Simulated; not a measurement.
# What PBE and PBE0 cost for C12H20O4Ti

C12H20O4Ti has 37 atoms, and is taken here with a charge of −1 and with spin multiplicity 2. A run at the PBE0-D4/def2-TZVP level (661 basis functions) finished in 14 s, on one NVIDIA H100 GPU and 2 threads of an AMD EPYC 7R13 (Zen 3).

Neighbour distances include: Ti–O 1.92 to 2.27 Å, Ti–C 2.09 to 2.10 Å, C–O 1.26 to 1.30 Å, C–C 1.39 to 1.52 Å. Single points, run with an electronic-structure code. Settings: def2-TZVP (661 functions); unrestricted; no search from other starts; density fitting. Each one ran with one NVIDIA H100 GPU and 2 threads of an AMD EPYC 7R13 (Zen 3).
- PBE-D4 (started from an earlier run): 8.5 s; energy −1619.03063 hartree
- PBE0-D4: 14 s; energy −1619.06790 hartree
- r²SCANh-D4 (started from an earlier run): 13 s; energy −1619.65424 hartree

No ratio to PBE-D4 is drawn for PBE0-D4 or r²SCANh-D4, because of different settings or a start from an earlier run. The highest filled level lies above zero in at least one run, where the extra charge is then held only by the finite basis.

The PBE0-D4 run was launched with `dft run in.yaml --threads 2 --pin off --events-out ev --progress --plain --max-ram 22528MiB --backend cuda --devices 0, --max-vram 18GiB`.

Each time is the wall time of a single run on a shared host, where other jobs can slow it. Other jobs may have used the GPU too. The program was a development build of December 2026, and later builds may differ in speed. Results belong to these settings; their convergence is not shown here.
